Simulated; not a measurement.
# Timings for Pd3Bi: PBE and r²SCAN

The system is a crystal of composition Pd3Bi. A relaxation of cell and atoms at the r²SCAN level (8 atoms, 8×8×8 k mesh) took 3.9 min, on 1 thread of an Arm Neoverse V2. Every run below took under five minutes.

Starting cell: 8 atoms, space group Pm-3n, edges of 5.209 Å, angles of 90°, 17.66 Å³ per atom. Relaxations of cell and atoms, computed with an electronic-structure code. Settings: no spin polarisation.
- PBE (plane waves to 420 eV with PAW; 4×4×4 mesh): 52 s on 1 thread of an Intel Xeon Platinum 8259CL (Cascade Lake); relaxed volume 18.29 Å³/atom, no gap
- r²SCAN (plane waves to 500 eV with PAW; 8×8×8 mesh; also fields on a grid): 3.9 min on 1 thread of an Arm Neoverse V2; relaxed volume 17.73 Å³/atom, no gap

No cost ratio is given, since the runs differ in hardware and settings.

The r²SCAN run was launched with `dft run input.yaml --threads 1 --pin off --max-ram 3072MiB --backend cpu --events-out ev --progress --plain --runs-dir out`.

Times are wall-clock times, each measured once on a shared host, where other jobs can slow it. The times of the program are those of a development build of December 2026. The results hold for the settings shown, and need not be converged.
